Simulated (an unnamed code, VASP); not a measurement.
# How long does G₀W₀@PBE take for K2Te?

The system is a crystal of composition K2Te. A run at the G₀W₀@PBE level (3 atoms, 4×4×4 k mesh) finished in 19 min in the unnamed code, on 2 threads of an Intel Xeon Platinum 8488C (Sapphire Rapids).

Cell: 3 atoms, space group Fm-3m, edges of 5.785 Å, angles of 60°, 45.64 Å³ per atom. Single points, computed with the unnamed code. Settings: a 4×4×4 k mesh; no spin polarisation.

| Method | Basis | Gap (eV) | Pressure (GPa) | Wall time | Hardware | Notes |
| --- | --- | --- | --- | --- | --- | --- |
| PBE | PAW, 420 eV | 2.18 | 0.2 | 0.62 s | 4 threads, Arm Neoverse V1 | also forces and stress |
| r²SCAN | PAW, 500 eV | 2.59 | 0.0 | 2.3 s | 2 threads, Arm Neoverse V2 | also forces and stress |
| HF | PAW, 420 eV | 7.99 | 1.6 | 59 s | 2 threads, Intel Xeon Platinum 8488C (Sapphire Rapids) | also forces, stress and bands on a path |
| HSE06 | PAW, 420 eV | 2.94 | 0.1 | 57 s | 2 threads, Intel Xeon Platinum 8488C (Sapphire Rapids) | also forces, stress and bands on a path |
| PBE0 | PAW, 420 eV | 3.60 | 0.1 | 51 s | 2 threads, Intel Xeon Platinum 8488C (Sapphire Rapids) | also forces, stress and bands on a path |
| G₀W₀@PBE | PAW, 420 eV | 3.62 | – | 19 min | 2 threads, Intel Xeon Platinum 8488C (Sapphire Rapids) | 1014 empty bands; screening to 220 eV; contour deformation |
| G₀W₀@PBE0 | PAW, 420 eV | 4.32 | – | 75 s | 1 × NVIDIA H100 + 2 threads, AMD EPYC 7R13 (Zen 3) | 1014 empty bands; screening to 220 eV; contour deformation |
| G₀W₀@r²SCAN | PAW, 500 eV | 3.89 | – | 69 s | 1 × NVIDIA H100 + 2 threads, AMD EPYC 7R13 (Zen 3) | 1863 empty bands; screening to 300 eV; contour deformation |

At the same numerical settings on the same kind of machine, PBE0 took about 0.86 times as long as HF. A ratio under one can come from fewer iterations or a quieter host. No ratio to HF is drawn for G₀W₀@PBE, G₀W₀@PBE0 or G₀W₀@r²SCAN, since the runs differ in hardware or settings. The gap is 0.76 eV wider with HSE06 than with PBE. The 3.62 eV of G₀W₀@PBE is a quasiparticle gap; its starting point has 2.18 eV.

The cell is the same as above. Single points, run with VASP 6.6.1. Settings: no spin polarisation.

| Method | Basis | k mesh | Gap (eV) | Pressure (GPa) |
| --- | --- | --- | --- | --- |
| PBE | PAW (K_sv, Te), 500 eV | 4×4×4 | 2.18 | 0.3 |
| r²SCAN | PAW (K_sv, Te), 550 eV | 6×6×6 | 2.59 | 0.0 |
| HF | PAW (K_sv, Te), 400 eV | 4×4×4 | 7.94 | 1.1 |
| HSE06 | PAW (K_sv, Te), 400 eV | 4×4×4 | 2.91 | 0.1 |

The starting cell is the same as above. Relaxation of cell and atoms, run with the unnamed code. Settings: plane waves to 420 eV with PAW; a 4×4×4 k mesh; no spin polarisation. HSE06 took 56 s on 2 threads of an Intel Xeon Platinum 8488C (Sapphire Rapids). Result: relaxed volume 45.73 Å³/atom, gap 2.93 eV.

Starting cell: 3 atoms, space group Fm-3m, edges of 5.820 Å, angles of 60°, 46.47 Å³ per atom. Relaxations of cell and atoms, run with VASP 6.6.1. Settings: a 6×6×6 k mesh; no spin polarisation. Each one ran with 1 MPI rank on an Intel Xeon Platinum 8488C (Sapphire Rapids).

| Method | Basis | Relaxed volume (Å³/atom) | Gap (eV) |
| --- | --- | --- | --- |
| LDA | PAW (K_sv, Te), 500 eV | 41.63 | 2.15 |
| r²SCAN | PAW (K_sv, Te), 550 eV | 45.72 | 2.59 |

The G₀W₀@PBE run was launched with `dft run input.yaml --threads 2 --pin off --max-ram 2211MiB --backend cpu --events-out ev --progress --plain --runs-dir out`.

Each time is the wall time of a single run on a host shared with other jobs, which makes it rough. Other jobs may have used the GPU too. The unnamed code was a development build of December 2026, and later builds may differ in speed. Gaps are read on the k mesh, which can miss the band edges. Results belong to these settings; their convergence is not shown here.
